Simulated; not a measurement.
# The cost of calculations on CBNZn

CBNZn has 4 atoms, and is taken here as neutral and with spin multiplicity 1. A run at the CCSD(T)/def2-TZVPP level (157 basis functions) finished in 56 s, on 1 thread of an Arm Neoverse V1. Every run below took under a minute.

Neighbour distances: Zn–B 2.18 Å, C–N 1.17 Å, B–C 1.55 Å. Single points, run with an electronic-structure code. Hardware for each run: 1 thread of an Arm Neoverse V1.

| Method | Basis | Energy (hartree) | Correlation energy (hartree) | HOMO–LUMO gap (eV) | Dipole (D) | Wall time | Notes |
| --- | --- | --- | --- | --- | --- | --- | --- |
| PBE0 | def2-TZVPD (162 functions) | −1896.61054 | – | 2.66 | 4.04 | 6.9 s | also forces |
| CCSD(T) | def2-TZVPP (157 functions) | −1895.93330 | −1.22309 | – | – | 56 s | 8 frozen orbitals |

No ratio is drawn from the two times, since the runs differ in settings.

Another geometry was used too. Neighbour distances: Zn–B 1.97 Å, C–N 1.16 Å, B–C 1.49 Å. Single point, computed with an electronic-structure code. Settings: def2-SVP (73 functions); no search from other starts. r²SCAN-D4 took 2.3 s on 1 thread of an Arm Neoverse V1. Result: energy −1896.51828 hartree.

The CCSD(T)/def2-TZVPP run was launched with `dft run input.yaml --threads 1 --pin off --max-ram 2610MiB --events-out events.jsonl --progress --plain --runs-dir runs`.

Each time is the wall time of a single run on a host shared with other jobs, which makes it rough. The times of the program are those of a development build of December 2026. Unless noted, its times include a search for a lower state from other starts. The results hold for the settings shown, and need not be converged.
